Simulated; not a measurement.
# The cost of calculations on Al15As15H34

Al15As15H34 has 64 atoms, and is taken here with a charge of −1 and with spin multiplicity 2. A run at the PBE0-D4/def2-SVP level (920 basis functions) took 25 s, on one NVIDIA H100 GPU and 11 threads of an AMD EPYC 7R13 (Zen 3). Every run below took under a minute.

Neighbour distances: Al–As 2.40 to 2.98 Å, Al–Al 2.98 Å, As–H 1.52 to 1.54 Å, Al–H 1.59 to 1.72 Å. Single points, computed with an electronic-structure code. Settings: def2-SVP (920 functions); unrestricted; no search from other starts; density fitting. Each run used one NVIDIA H100 GPU and 11 threads of an AMD EPYC 7R13 (Zen 3).

| Method | Energy (hartree) | Wall time | Notes |
| --- | --- | --- | --- |
| PBE-D4 | −37183.78260 | 9.5 s | started from an earlier run |
| PBE0-D4 | −37185.18829 | 25 s |  |
| r²SCAN0-D4 | −37190.18947 | 30 s | started from an earlier run |

No ratio to PBE-D4 is drawn for PBE0-D4 or r²SCAN0-D4, because of different settings or a start from an earlier run.

The PBE0-D4 run was launched with `dft run in.yaml --threads 11 --pin off --events-out ev --progress --plain --max-ram 110592MiB --backend cuda --devices 0, --max-vram 75GiB`.

Each time is the wall time of a single run on a host shared with other jobs, which makes it rough. The times of the program are those of a development build of December 2026. Results belong to these settings; their convergence is not shown here.
